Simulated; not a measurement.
# Timings for Pt2Ni: PBE and r²SCAN

The system is a crystal of composition Pt2Ni. A run at the r²SCAN level (6 atoms, 12×12×8 k mesh) took 13 min, on 4 threads of an Intel Xeon at 2.5 GHz (Skylake/Cascade Lake).

Cell: 6 atoms, space group P-62m, edges of 4.720, 4.720 and 4.472 Å, angles of 90°, 90° and 120°, 14.38 Å³ per atom. Single points with forces, stress, bands on a path, DOS, Bader charges, populations and fields on a grid, run with an electronic-structure code. Settings: a 12×12×8 k mesh; spin-polarised. Each run used 4 threads of an Intel Xeon at 2.5 GHz (Skylake/Cascade Lake).

| Method | Basis | Gap (eV) | Pressure (GPa) | Largest force (eV/Å) | Net moment (μB) | Wall time | Notes |
| --- | --- | --- | --- | --- | --- | --- | --- |
| PBE | PAW, 420 eV | none | 0.0 | 0.002 | 3.03 | 3.8 min | started from an earlier run |
| r²SCAN | PAW, 500 eV | none | −4.7 | 0.061 | 3.20 | 13 min |  |

No ratio is drawn from the two times, since the runs differ in settings.

The r²SCAN run was launched with `dft run input.yaml --threads 4 --pin off --max-ram 8192MiB --backend cpu --events-out ev --progress --plain --runs-dir out`.

Times are wall-clock times, each measured once on a host shared with other jobs, which makes it rough. The times of the program are those of a development build of December 2026. With spin, its times can include a search for a lower state. Some runs may not have reached the lowest state. Results belong to these settings; their convergence is not shown here.
